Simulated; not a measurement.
The cost of calculations on CF2Si

CF2Si (SMILES F[C]=[Si-]F) has 4 atoms, and is taken here with a charge of −1 and with spin multiplicity 2. A run at the CCSD(T)/def2-SVPD level (90 basis functions) needed 95 s, on 1 thread of an AMD EPYC (Zen 3). Every run below took under five minutes.

Neighbour distances: Si–F 1.75 Å, Si–C 1.79 Å, C–F 1.40 Å. Single points, run with an electronic-structure code. Settings: unrestricted. Each run used 1 thread of an AMD EPYC (Zen 3).

Method   Basis                        Energy (hartree)  Correlation energy (hartree)  Wall time  Notes
PBE0     def2-TZVPD (160 functions)   −527.00332        –                             31 s       also forces
MP2      def2-TZVPPD (165 functions)  −526.46966        −0.72584                      55 s       8 frozen orbitals
CCSD(T)  def2-SVPD (90 functions)     −525.99627        −0.63763                      95 s       8 frozen orbitals

No ratio to PBE0/def2-TZVPD is drawn for MP2/def2-TZVPPD or CCSD(T)/def2-SVPD, since the runs differ in settings. ⟨S²⟩ of the unrestricted determinant reaches 1.31, against 0.75 for a pure spin state. The T1 diagnostic reaches 0.052, so coupled cluster is less dependable here than usual.

Another geometry was used too. Neighbour distances: Si–F 1.77 Å, Si–C 1.75 Å, C–F 1.47 Å. Single point, computed with an electronic-structure code. Settings: def2-SVPD (90 functions); unrestricted; no search from other starts. r²SCAN-D4 took 11 s on 1 thread of an AMD EPYC (Zen 3). Result: energy −526.85205 hartree.

The highest filled level lies above zero in at least one run, where the extra charge is then held only by the finite basis.

The CCSD(T)/def2-SVPD run was launched with:
    dft run input.yaml --threads 1 --pin off --max-ram 2610MiB --events-out events.jsonl --progress --plain --runs-dir runs

Times are wall-clock times, each measured once on a host shared with other jobs, which makes it rough. The program was a development build of December 2026, and later builds may differ in speed. Unless noted, its times include a search for a lower state from other starts. The results hold for the settings shown, and need not be converged.
